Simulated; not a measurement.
# What SVWN5 and r²SCANh cost for Si2PNH6

Si2PNH6 has 10 atoms, and is taken here with a charge of +1 and with spin multiplicity 2. A run at the r²SCANh/aug-pcseg-2 level (334 basis functions) took 39 s, on 2 threads of an Intel Xeon Platinum 8375C (Ice Lake).

Neighbour distances include: Si–P 2.18 Å, P–N 1.78 Å, Si–N 1.71 to 1.72 Å, P–H 1.44 Å. Single points, run with an electronic-structure code. Each one ran with 2 threads of an Intel Xeon Platinum 8375C (Ice Lake).
- SVWN5 (pcseg-2, 216 functions; restricted open-shell): 6.0 s; energy −974.41150 hartree
- r²SCANh (aug-pcseg-2, 334 functions; unrestricted; density fitting; also forces): 39 s; energy −978.32967 hartree

No cost ratio is given, since the runs differ in settings.

The r²SCANh/aug-pcseg-2 run was launched with `dft run in.yaml --threads 2 --pin off --events-out ev --progress --plain --max-ram 4352MiB`.

Each time is the wall time of a single run on a shared host, where other jobs can slow it. The times of the program are those of a development build of December 2026. Unless noted, its times include a search for a lower state from other starts. Results belong to these settings; their convergence is not shown here.
